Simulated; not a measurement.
# What HF and r²SCAN cost for In2SiNH2

In2SiNH2 has 6 atoms, and is taken here with a charge of −1 and with spin multiplicity 1. A run at the r²SCAN-D4/def2-SVPD level (124 basis functions) finished in 2.3 s, on 2 threads of an Intel Xeon Platinum 8259CL (Cascade Lake).

Neighbour distances: In–Si 2.81 to 3.04 Å, In–N 2.42 Å, Si–N 1.60 Å. No bond of normal length joins In2SiN, H and H, which come within 2.43 Å. Single points, computed with an electronic-structure code. Each one ran with 2 threads of an Intel Xeon Platinum 8259CL (Cascade Lake).
- r²SCAN-D4 (def2-SVPD, 124 functions; no search from other starts; core potential): 2.3 s; energy −725.66669 hartree, HOMO–LUMO gap 2.74 eV
- HF (STO-3G, 70 functions): 1.5 s; energy −11705.84176 hartree

No cost ratio is given, since the runs differ in settings.

The r²SCAN-D4/def2-SVPD run was launched with `dft run input.yaml --threads 2 --pin off --max-ram 4350MiB --events-out events.jsonl --progress --plain --runs-dir runs`.

Each time is the wall time of a single run on a shared host, where other jobs can slow it. The program was a development build of December 2026, and later builds may differ in speed. Unless noted, its times include a search for a lower state from other starts. The results hold for the settings shown, and need not be converged.
